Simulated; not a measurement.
How long does RPA@HF take for CdSi2N2H8?

CdSi2N2H8 has 13 atoms, and is taken here with a charge of +1 and with spin multiplicity 2. A run at the RPA@HF/def2-SVP level (135 basis functions) took 20 s, on 8 threads of an Intel Xeon at 2.5 GHz.

Neighbour distances: Cd–N 2.00 to 2.02 Å, Si–N 1.72 Å, Si–H 1.49 Å, N–H 1.01 Å. Single points, run with an electronic-structure code. Settings: def2-SVP (135 functions); core potential.

Method  Energy (hartree)  Correlation energy (hartree)  Wall time  Hardware                          Notes
HF      −857.71986        –                             3.7 s      4 threads, Arm Neoverse V2        restricted open-shell; also forces
RPA@HF  −858.62896        −0.90508                      20 s       8 threads, Intel Xeon at 2.5 GHz  16 frozen orbitals; unrestricted

No ratio is drawn from the two times, since the runs differ in hardware and settings.

Another geometry was used too. Neighbour distances: Cd–N 2.00 to 2.02 Å, Si–N 1.74 Å, Si–H 1.50 Å, N–H 1.02 Å. Single point, run with an electronic-structure code. Settings: def2-SVPD (186 functions); unrestricted; core potential. PBE0 took 26 s on 2 threads of an Arm Neoverse V2. Result: energy −860.08964 hartree.

The RPA@HF/def2-SVP run was launched with:
    dft run in.yaml --threads 8 --pin off --events-out ev --progress --plain --max-ram 20889MiB

Times are wall-clock times, each measured once on a host shared with other jobs, which makes it rough. The program was a development build of December 2026, and later builds may differ in speed. Unless noted, its times include a search for a lower state from other starts. The results hold for the settings shown, and need not be converged.
